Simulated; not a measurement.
# CH14Ge2OSi7: results and run times by method

CH14Ge2OSi7 has 25 atoms, and is taken here as neutral and with spin multiplicity 1. A run at the CCSD(T)/def2-TZVP level (446 basis functions) needed 49 s, on one NVIDIA H100 GPU and 4 threads of an AMD EPYC 7R13 (Zen 3). Every run below took under a minute.

Neighbour distances include: Ge–Ge 2.44 Å, Ge–Si 2.38 to 2.39 Å, Ge–O 1.84 Å, Ge–C 2.03 Å. Single points, computed with an electronic-structure code. Hardware for each run: one NVIDIA H100 GPU and 4 threads of an AMD EPYC 7R13 (Zen 3).

| Method | Basis | Energy (hartree) | Dipole (D) | Wall time | Notes |
| --- | --- | --- | --- | --- | --- |
| LDA | def2-TZVPP | −6287.03796 | 0.89 | 4.6 s | also forces |
| PBE-D4 | def2-TZVPP | −6300.63339 | 0.75 | 4.8 s | also forces |
| B97M-V | def2-TZVPP | −6301.08874 | 0.69 | 6.5 s | also forces |
| r²SCAN-D4 | def2-TZVPP | −6302.15359 | 0.81 | 5.2 s | also forces |
| B3LYP-D4 | def2-TZVPP | −6302.68531 | 0.94 | 7.7 s | also forces |
| PBE0-D4 | def2-TZVPP | −6300.94289 | 0.90 | 5.8 s | also forces |
| ωB97M-V | def2-TZVPP | −6301.94906 | 0.99 | 9.7 s | also forces |
| PBE-QIDH | def2-TZVPP | −6299.62731 | – | 6.6 s |  |
| MP2 | def2-TZVPP | −6296.05326 | – | 4.9 s |  |
| CCSD(T) | def2-TZVP (446 functions) | −6296.20361 | – | 49 s |  |

No ratio to PBE-D4/def2-TZVPP is drawn for the higher levels, because of different settings or a GPU on a shared host.

Each time is the wall time of a single run on a host shared with other jobs, which makes it rough. Other jobs may have used the GPU too. The times of the program are those of a development build of December 2026. Unless noted, its times include a search for a lower state from other starts. The results hold for the settings shown, and need not be converged.
